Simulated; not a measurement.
# What PBE and HSE06 cost for Ge4P3

The system is a crystal of composition Ge4P3. A run at the HSE06 level (7 atoms, 4×4×4 k mesh) needed 99 s, on 2 threads of an Intel Xeon Platinum 8488C (Sapphire Rapids). Every run below took under ten minutes.

Cell: 7 atoms, space group R-3m, edges of 11.157 Å, angles of 19.1°, 18.65 Å³ per atom. Single points with forces and stress, run with an electronic-structure code. Settings: a 12×12×12 k mesh; no spin polarisation. Hardware for each run: 1 thread of an Intel Xeon at 2.5 GHz (Skylake/Cascade Lake).

| Method | Basis | Gap (eV) | Pressure (GPa) | Largest force (eV/Å) | Wall time | Notes |
| --- | --- | --- | --- | --- | --- | --- |
| PBE | PAW, 420 eV | none | 0.0 | 0.001 | 8.6 min | also bands on a path, DOS, Bader charges, populations and fields on a grid |
| r²SCAN | PAW, 500 eV | none | −2.0 | 0.155 | 3.9 min |  |

No ratio is drawn from the two times, since the runs differ in settings.

Another cell: 7 atoms, space group R-3m, edges of 3.654, 3.654 and 10.944 Å, angles of 90°, 80.4° and 120°, 17.74 Å³ per atom. Single points with forces and stress, run with an electronic-structure code. Settings: plane waves to 420 eV with PAW; no spin polarisation.

| Method | k mesh | Gap (eV) | Pressure (GPa) | Largest force (eV/Å) | Wall time | Hardware | Notes |
| --- | --- | --- | --- | --- | --- | --- | --- |
| PBE | 6×6×6 | none | 0.8 | 1.581 | 10 s | 1 thread, Arm Neoverse V1 |  |
| HSE06 | 4×4×4 | none | −2.1 | 2.146 | 99 s | 2 threads, Intel Xeon Platinum 8488C (Sapphire Rapids) | also DOS, Bader charges, populations and fields on a grid |

No cost ratio is given, since the runs differ in hardware and settings. The forces show that the atoms are well away from equilibrium.

The HSE06 run was launched with `dft run input.yaml --threads 2 --pin off --max-ram 5120MiB --backend cpu --events-out ev --progress --plain --runs-dir out`.

Times are wall-clock times, each measured once on a shared host, where other jobs can slow it. The program was a development build of December 2026, and later builds may differ in speed. The 4×4×4 mesh is coarse, and a denser one would cost more. The results hold for the settings shown, and need not be converged.
